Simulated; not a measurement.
# AlBSiH5: results and run times by method

AlBSiH5 (SMILES [BH3]->[AlH][SiH]) has 8 atoms, and is taken here as neutral and with spin multiplicity 2. A run at the r²SCAN-D4/def2-SVP level (75 basis functions) needed 2.2 s, on 1 thread of an Intel Xeon 6975P-C (Granite Rapids). Every run below took under ten seconds.

Neighbour distances include: Al–Si 2.40 Å, Al–B 2.05 Å, Si–H 1.52 Å, Al–H 1.73 Å. Single points, computed with an electronic-structure code. Settings: unrestricted. Each run used 1 thread of an Intel Xeon 6975P-C (Granite Rapids).
- r²SCAN-D4 (def2-SVP, 75 functions; no search from other starts): 2.2 s; energy −559.37893 hartree
- HF (STO-3G, 28 functions): 0.18 s; energy −551.72798 hartree

No cost ratio is given, since the runs differ in settings.

The r²SCAN-D4/def2-SVP run was launched with `dft run input.yaml --threads 1 --pin off --max-ram 2610MiB --events-out events.jsonl --progress --plain --runs-dir runs`.

Times are wall-clock times, each measured once on a host shared with other jobs, which makes it rough. The program was a development build of December 2026, and later builds may differ in speed. Unless noted, its times include a search for a lower state from other starts. The results hold for the settings shown, and need not be converged.
